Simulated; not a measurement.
# The cost of calculations on LaGe

The system is a crystal of composition LaGe. A run at the r²SCAN level (2 atoms, 12×12×12 k mesh) needed 50 s, on 1 thread of an Arm Neoverse N1.

Cell: 2 atoms, space group P4/mmm, edges of 3.512, 3.512 and 4.223 Å, angles of 90°, 26.05 Å³ per atom. Single points with forces and stress, computed with an electronic-structure code. Settings: a 12×12×12 k mesh; no spin polarisation. Hardware for each run: 1 thread of an Arm Neoverse N1.

| Method | Basis | Gap (eV) | Pressure (GPa) | Wall time | Notes |
| --- | --- | --- | --- | --- | --- |
| PBE | PAW, 420 eV | none | 0.0 | 51 s | also bands on a path, DOS, Bader charges, populations and fields on a grid |
| r²SCAN | PAW, 500 eV | none | −0.2 | 50 s |  |

No cost ratio is given, since the runs differ in settings.

The r²SCAN run was launched with `dft run input.yaml --threads 1 --pin off --max-ram 2560MiB --backend cpu --events-out ev --progress --plain --runs-dir out`.

Each time is the wall time of a single run on a host shared with other jobs, which makes it rough. The times of the program are those of a development build of December 2026. Results belong to these settings; their convergence is not shown here.
